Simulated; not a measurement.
# How long does CCSD(T) take for C2H7Ge2N?

C2H7Ge2N (SMILES N#[C][GeH2][CH2][GeH3]) has 12 atoms, and is taken here as neutral and with spin multiplicity 1. A run at the CCSD(T)/def2-SVP level (141 basis functions) needed 39 s, on 2 threads of an Intel Xeon at 2.7 GHz. Every run below took under a minute.

Neighbour distances: Ge–C 1.93 to 1.96 Å, C–N 1.16 Å, Ge–H 1.53 to 1.54 Å, C–H 1.10 Å. Single points, computed with an electronic-structure code. Hardware for each run: 2 threads of an Intel Xeon at 2.7 GHz.

| Method | Basis | Energy (hartree) | Correlation energy (hartree) | Wall time | Notes |
| --- | --- | --- | --- | --- | --- |
| MP2 | def2-TZVPP (287 functions) | −4286.07620 | −1.03701 | 14 s | 21 frozen orbitals |
| CCSD(T) | def2-SVP (141 functions) | −4285.30884 | −0.95269 | 39 s | 21 frozen orbitals |

No ratio is drawn from the two times, since the runs differ in settings.

Another geometry was used too. Neighbour distances: Ge–C 1.91 to 1.97 Å, C–N 1.14 Å, Ge–H 1.49 to 1.51 Å, C–H 1.09 Å. Single point, run with an electronic-structure code. Settings: def2-SVP (141 functions); no search from other starts. r²SCAN-D4 took 2.8 s on 2 threads of an Intel Xeon at 2.7 GHz. Result: energy −4288.44071 hartree.

The CCSD(T)/def2-SVP run was launched with `dft run input.yaml --threads 2 --pin off --max-ram 5220MiB --events-out events.jsonl --progress --plain --runs-dir runs`.

Times are wall-clock times, each measured once on a shared host, where other jobs can slow it. The times of the program are those of a development build of December 2026. Unless noted, its times include a search for a lower state from other starts. The results hold for the settings shown, and need not be converged.
